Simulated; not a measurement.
# How long does r²SCAN take for Rb2LiBa8Sb6O2?

The system is a periodic cell of composition Rb2LiBa8Sb6O2. A run at the r²SCAN level (19 atoms, 4×4×4 k mesh) took 20 min, on 2 threads of an Intel Xeon at 2.5 GHz (Skylake/Cascade Lake).

Cell: 19 atoms, space group P1, edges of 9.253, 9.286 and 10.370 Å, angles of 114.2°, 114.9° and 93.9°, 37.12 Å³ per atom. Single points with forces, stress, populations and field gradients, computed with an electronic-structure code. Settings: a 4×4×4 k mesh; no spin polarisation. Each one ran with 2 threads of an Intel Xeon at 2.5 GHz (Skylake/Cascade Lake).
- PBE (plane waves to 420 eV with PAW): 10 min; no gap, pressure −0.4 GPa, largest force 0.157 eV/Å
- r²SCAN (plane waves to 500 eV with PAW; also fields on a grid): 20 min; no gap, pressure −0.7 GPa, largest force 0.185 eV/Å

No ratio is drawn from the two times, since the runs differ in settings.

The r²SCAN run was launched with `dft run input.yaml --threads 2 --pin off --max-ram 5120MiB --backend cpu --events-out ev --progress --plain --runs-dir out`.

Each time is the wall time of a single run on a shared host, where other jobs can slow it. The program was a development build of December 2026, and later builds may differ in speed. The results hold for the settings shown, and need not be converged.
